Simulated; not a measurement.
# Timings for C2H4ClNS: HSE06 and B2PLYP

C2H4ClNS (SMILES CN=C(S)Cl) has 9 atoms, and is taken here as neutral and with spin multiplicity 3, which need not be its ground state. A run at the B2PLYP/x2c-TZVPPall level (233 basis functions) needed 17 s, on 4 threads of an Arm Neoverse V2. Every run below took under a minute.

Neighbour distances include: C–Cl 1.77 Å, C–S 1.75 Å, C–N 1.24 to 1.43 Å, S–H 1.34 Å. Single points, computed with an electronic-structure code. Each one ran with 4 threads of an Arm Neoverse V2.

| Method | Basis | Energy (hartree) | Dipole (D) | Wall time | Notes |
| --- | --- | --- | --- | --- | --- |
| HSE06 | def2-TZVPD (239 functions) | −993.46610 | 1.53 | 6.0 s | restricted open-shell; no search from other starts; scalar-relativistic; also forces |
| B2PLYP | x2c-TZVPPall (233 functions) | −993.84685 | – | 17 s | 13 frozen orbitals; unrestricted |

No cost ratio is given, since the runs differ in settings.

The B2PLYP/x2c-TZVPPall run was launched with `dft run in.yaml --threads 4 --pin off --events-out ev --progress --plain --max-ram 10444MiB`.

Times are wall-clock times, each measured once on a shared host, where other jobs can slow it. The program was a development build of December 2026, and later builds may differ in speed. Unless noted, its times include a search for a lower state from other starts. The results hold for the settings shown, and need not be converged.
